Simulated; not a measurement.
# C6H4Si: results and run times by method

C6H4Si has 11 atoms, and is taken here with a charge of +1 and with spin multiplicity 2. A run at the PBE0-D4/def2-SVP level (122 basis functions) finished in 3.1 s, on 4 threads of an Intel Xeon Platinum 8259CL (Cascade Lake). Every run below took under a minute.

Neighbour distances: Si–C 1.77 Å, C–C 1.38 to 1.48 Å, C–H 1.08 Å. Single points, computed with an electronic-structure code. Settings: unrestricted. Each one ran with 4 threads of an Intel Xeon Platinum 8259CL (Cascade Lake).

| Method | Basis | Energy (hartree) | Wall time | Notes |
| --- | --- | --- | --- | --- |
| LDA | def2-TZVPP | −516.97048 | 4.4 s |  |
| PBE-D4 | def2-TZVPP | −519.81798 | 7.3 s |  |
| r²SCAN-D4 | def2-TZVPP | −520.08993 | 11 s |  |
| B3LYP-D4 | def2-TZVPP | −520.28604 | 10 s |  |
| PBE0-D4 | def2-SVP (122 functions) | −519.50691 | 3.1 s |  |
| ωB97M-V | def2-TZVPP | −520.13899 | 22 s |  |
| B2PLYP | def2-TZVPP | −519.92328 | 32 s | 11 frozen orbitals |

No ratio to PBE-D4/def2-TZVPP is drawn for the higher levels, because of different settings or searches for a lower state.

The PBE0-D4/def2-SVP run was launched with `dft run input.yaml --threads 4 --pin off --max-ram 10240MiB --backend cpu --events-out ev --progress --plain --runs-dir out`.

Each time is the wall time of a single run on a shared host, where other jobs can slow it. The times of the program are those of a development build of December 2026. Unless noted, its times include a search for a lower state from other starts. The results hold for the settings shown, and need not be converged.
